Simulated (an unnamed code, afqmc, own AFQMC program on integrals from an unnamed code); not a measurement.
# How long does CCSD(T) take for TiHOICl?

TiHOICl has 5 atoms, and is taken here as neutral and with spin multiplicity 2. A run at the CCSD(T)/def2-QZVPP level (332 basis functions) finished in 4.6 min in the unnamed code, on one NVIDIA H100 GPU and 1 thread of an AMD EPYC 7R13 (Zen 3).

Neighbour distances: Ti–I 2.59 Å, Ti–Cl 2.21 Å, Ti–O 1.74 Å, O–H 0.96 Å. Single points, run with the unnamed code. Settings: unrestricted; core potential. Hardware for each run: one NVIDIA H100 GPU and 1 thread of an AMD EPYC 7R13 (Zen 3).

| Method | Basis | Energy (hartree) | Correlation energy (hartree) | Wall time | Notes |
| --- | --- | --- | --- | --- | --- |
| PBE | def2-TZVP (169 functions) | −1682.93546 | – | 19 s |  |
| r²SCAN | def2-TZVP (169 functions) | −1683.45754 | – | 16 s |  |
| B3LYP | def2-TZVP (169 functions) | −1683.55875 | – | 14 s |  |
| PBE0 | def2-TZVP (169 functions) | −1683.01007 | – | 18 s |  |
| ωB97M-V | def2-TZVP (169 functions) | −1683.30706 | – | 32 s |  |
| B2PLYP | def2-TZVP (169 functions) | −1682.72627 | – | 17 s | 24 frozen orbitals |
| CCSD(T) | def2-TZVPP (201 functions) | −1681.01906 | −0.72975 | 51 s | 24 frozen orbitals |
| CCSD(T) | def2-QZVPP (332 functions) | −1681.11660 | −0.79446 | 4.6 min | 24 frozen orbitals |

No ratio to PBE/def2-TZVP is drawn for the higher levels, because of different settings or searches for a lower state.

The geometry is the same as above. Single point, computed with afqmc (an in-house AFQMC program). Settings: def2-SVP (94 functions); unrestricted; 25 correlated electrons; integrals made beforehand. AFQMC/CISD (phaseless, with the CISD trial state; statistical error 0.54 millihartree) result: energy −1680.45137 hartree.

The CCSD(T)/def2-QZVPP run was launched with `dft run in.yaml --threads 1 --pin off --events-out ev --progress --plain --max-ram 24576MiB --backend cuda --devices 0, --max-vram 18GiB`.

Each time is the wall time of a single run on a shared host, where other jobs can slow it. Other jobs may have used the GPU too. The unnamed code was a development build of December 2026, and later builds may differ in speed. Unless noted, its times include a search for a lower state from other starts. The results hold for the settings shown, and need not be converged.
